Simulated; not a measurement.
# Timings for C2H6F2Si: PBE, CCSD(T) and more

C2H6F2Si (SMILES C[SiH](F)CF) has 11 atoms, and is taken here as neutral and with spin multiplicity 1. A run at the CCSD(T)/def2-TZVPP level (250 basis functions) took 2.4 min, on 4 threads of an Arm Neoverse V2. Every run below took under five minutes.

Neighbour distances include: Si–F 1.61 Å, Si–C 1.85 to 1.89 Å, C–F 1.40 Å, Si–H 1.48 Å. Single points, computed with an electronic-structure code. Hardware for each run: 4 threads of an Arm Neoverse V2.

| Method | Basis | Energy (hartree) | Correlation energy (hartree) | HOMO–LUMO gap (eV) | Dipole (D) | Wall time | Notes |
| --- | --- | --- | --- | --- | --- | --- | --- |
| PBE-D4 | def2-TZVPP (250 functions) | −568.75293 | – | 6.35 | 0.71 | 2.0 s | also forces |
| r²SCAN-D4 | def2-TZVPP (250 functions) | −569.04612 | – | 7.11 | 0.72 | 3.9 s | also forces |
| PBE0-D4 | def2-TZVPP (250 functions) | −568.79571 | – | 8.86 | – | 2.3 s |  |
| ωB97M-V | def2-TZVPP (250 functions) | −569.08607 | – | 12.96 | 0.70 | 9.0 s | also forces |
| ωB97X-V | def2-TZVPP (250 functions) | −569.06826 | – | 13.41 | – | 6.0 s |  |
| B2PLYP | def2-TZVPP (250 functions) | −568.90171 | – | – | – | 4.0 s | 9 frozen orbitals |
| MP2 | def2-QZVPP (478 functions) | −568.31577 | −1.04861 | – | – | 20 s | 9 frozen orbitals |
| CCSD(T) | def2-TZVPP (250 functions) | −568.28322 | −1.03829 | – | – | 2.4 min | 9 frozen orbitals |

On like hardware and at like settings, r²SCAN-D4/def2-TZVPP took about 1.9 times as long as PBE-D4/def2-TZVPP, and ωB97M-V/def2-TZVPP about 4.5 times. No ratio to PBE-D4/def2-TZVPP is drawn for the other higher levels, since the runs differ in settings.

The CCSD(T)/def2-TZVPP run was launched with `dft run in.yaml --threads 4 --pin off --events-out ev --progress --plain --max-ram 10444MiB`.

Each time is the wall time of a single run on a shared host, where other jobs can slow it. The program was a development build of December 2026, and later builds may differ in speed. Unless noted, its times include a search for a lower state from other starts. Results belong to these settings; their convergence is not shown here.
